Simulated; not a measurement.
Ga7Sb7 at 6 levels of theory: results, times and hardware

Ga7Sb7 has 14 atoms, and is taken here with a charge of +1 and with spin multiplicity 2. A run at the RPA@PBE/def2-SVP level (406 basis functions) needed 22 s, on one NVIDIA H100 GPU and 2 threads of an AMD EPYC 7R13 (Zen 3), building on an earlier run. Every run below took under five minutes.

Neighbour distances: Sb–Sb 2.85 to 2.99 Å, Ga–Sb 2.66 to 3.20 Å, Ga–Ga 2.78 to 2.93 Å. Single points, computed with an electronic-structure code. Settings: unrestricted. Each run used one NVIDIA H100 GPU and 2 threads of an AMD EPYC 7R13 (Zen 3).

Method     Basis                      Energy (hartree)  Correlation energy (hartree)  Wall time  Notes
PBE-D4     def2-SVP (406 functions)   −15152.37622      –                             9.5 s      no search from other starts; density fitting; core potential; started from an earlier run
r²SCAN-D4  def2-TZVP (686 functions)  −15156.68719      –                             19 s       no search from other starts; density fitting; core potential; started from an earlier run
HF         STO-3G (315 functions)     −57066.81219      –                             2.2 min    no search from other starts
PBE0-D4    def2-SVP (406 functions)   −15152.66733      –                             24 s       density fitting; core potential
MP2        def2-SVP (406 functions)   −15138.30299      −2.41826                      23 s       91 frozen orbitals; no search from other starts; core potential; started from an earlier run
RPA@PBE    def2-SVP (406 functions)   −15138.98580      −3.33715                      22 s       91 frozen orbitals; no search from other starts; core potential; started from an earlier run

No ratio to PBE-D4/def2-SVP is drawn for the higher levels, since the runs differ in settings. ⟨S²⟩ of the unrestricted determinant reaches 6.62, against 0.75 for a pure spin state.

The RPA@PBE/def2-SVP run was launched with:
    dft run in.yaml --threads 2 --pin off --events-out ev --progress --plain --max-ram 32768MiB --backend cuda --devices 0, --max-vram 18GiB

Each time is the wall time of a single run on a host shared with other jobs, which makes it rough. Other jobs may have used the GPU too. The times of the program are those of a development build of December 2026. Unless noted, its times include a search for a lower state from other starts. The results hold for the settings shown, and need not be converged.
